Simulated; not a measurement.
How long does PBE0 take for CH3F3OSW?

CH3F3OSW (SMILES C[O][W]([F])([F])([F])=[S]) has 10 atoms, and is taken here as neutral and with spin multiplicity 3, which need not be its ground state. A run at the PBE0/def2-SVPD level (198 basis functions) finished in 69 s, on 2 threads of an Arm Neoverse V1. Every run below took under five minutes.

Neighbour distances include: W–S 2.11 Å, W–F 1.86 to 1.88 Å, W–O 1.84 Å, C–O 1.39 Å. Single point, run with an electronic-structure code. Settings: def2-SVPD (198 functions); unrestricted; core potential. PBE0 took 69 s on 2 threads of an Arm Neoverse V1. Result: energy −879.08147 hartree.

Another geometry was used too. Neighbour distances include: W–S 2.11 Å, W–F 1.86 to 1.87 Å, W–O 1.84 Å, C–O 1.40 Å. Single point with forces, run with an electronic-structure code. Settings: def2-TZVPP (295 functions); unrestricted; core potential. LDA took 52 s on 4 threads of an Arm Neoverse V1. Result: energy −876.02101 hartree, dipole 4.23 D.

The PBE0/def2-SVPD run was launched with:
    dft run input.yaml --threads 2 --pin off --max-ram 6090MiB --events-out events.jsonl --progress --plain --runs-dir runs

Each time is the wall time of a single run on a shared host, where other jobs can slow it. The program was a development build of December 2026, and later builds may differ in speed. Unless noted, its times include a search for a lower state from other starts. The results hold for the settings shown, and need not be converged.
